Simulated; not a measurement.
# How long does HSE06 take for NaLiZnS2?

The system is a crystal of composition NaLiZnS2. A run at the HSE06 level (5 atoms, 6×6×2 k mesh) took 25 s, on 4 threads of an Intel Xeon 6975P-C (Granite Rapids). Every run below took under a minute.

Cell: 5 atoms, space group P3m1, edges of 3.944, 3.944 and 6.751 Å, angles of 90°, 90° and 120°, 18.19 Å³ per atom. Single points with forces, stress and bands on a path, run with an electronic-structure code. Settings: no spin polarisation. Each one ran with 4 threads of an Intel Xeon 6975P-C (Granite Rapids).
- PBE (plane waves to 420 eV with PAW; 12×12×4 mesh; also fields on a grid): 2.9 s; gap 1.91 eV, pressure 1.4 GPa, largest force 0.113 eV/Å
- r²SCAN (plane waves to 500 eV with PAW; 12×12×4 mesh; also fields on a grid): 4.7 s; gap 2.47 eV, pressure 0.0 GPa, largest force 0.003 eV/Å
- HSE06 (plane waves to 420 eV with PAW; 6×6×2 mesh): 25 s; gap 3.07 eV, pressure 0.6 GPa, largest force 0.037 eV/Å
- PBE0 (plane waves to 420 eV with PAW; 6×6×2 mesh; also fields on a grid): 23 s; gap 3.74 eV, pressure 0.5 GPa, largest force 0.034 eV/Å

No ratio to PBE is drawn for r²SCAN, HSE06 or PBE0, since the runs differ in settings.

Starting cell: 5 atoms, space group P3m1, edges of 3.975, 3.975 and 6.844 Å, angles of 90°, 90° and 120°, 18.73 Å³ per atom. Relaxations of cell and atoms, computed with an electronic-structure code. Further output: fields on a grid. Settings: a 6×6×4 k mesh; no spin polarisation. Each run used 4 threads of an Intel Xeon 6975P-C (Granite Rapids).
- LDA (plane waves to 420 eV with PAW): 4.7 s; relaxed volume 17.08 Å³/atom, gap 1.89 eV
- r²SCAN (plane waves to 500 eV with PAW): 8.2 s; relaxed volume 18.19 Å³/atom, gap 2.47 eV

No ratio is drawn from the two times, since the runs differ in settings.

The HSE06 run was launched with `dft run input.yaml --threads 4 --pin off --max-ram 5529MiB --backend cpu --events-out ev --progress --plain --runs-dir out`.

Each time is the wall time of a single run on a shared host, where other jobs can slow it. The times of the program are those of a development build of December 2026. Gaps are read on the k mesh, which can miss the band edges. Results belong to these settings; their convergence is not shown here.
